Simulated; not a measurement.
# MgSiH2O4 at 2 levels of theory: results, times and hardware

The system is a crystal of composition MgSiH2O4. A relaxation of cell and atoms at the r²SCAN level (8 atoms, 4×6×4 k mesh) finished in 36 s, on 1 thread of a virtual AMD Turin (Zen 5). Every run below took under a minute.

Starting cell: 8 atoms, space group P2/m, edges of 4.283, 2.856 and 4.778 Å, angles of 90°, 93.2° and 90°, 7.29 Å³ per atom. Relaxations of cell and atoms, computed with an electronic-structure code. Settings: no spin polarisation.

| Method | Basis | k mesh | Relaxed volume (Å³/atom) | Gap (eV) | Wall time | Hardware |
| --- | --- | --- | --- | --- | --- | --- |
| PBE | PAW, 420 eV | 6×8×6 | 7.29 | 4.95 | 57 s | 1 thread, Arm Neoverse V1 |
| r²SCAN | PAW, 500 eV | 4×6×4 | 7.04 | 6.14 | 36 s | 1 thread, virtual AMD Turin (Zen 5) |

No cost ratio is given, since the runs differ in hardware and settings.

The r²SCAN run was launched with `dft run input.yaml --threads 1 --pin off --max-ram 3072MiB --backend cpu --events-out ev --progress --plain --runs-dir out`.

Times are wall-clock times, each measured once on a host shared with other jobs, which makes it rough. The program was a development build of December 2026, and later builds may differ in speed. Gaps are read on the k mesh, which can miss the band edges. The results hold for the settings shown, and need not be converged.
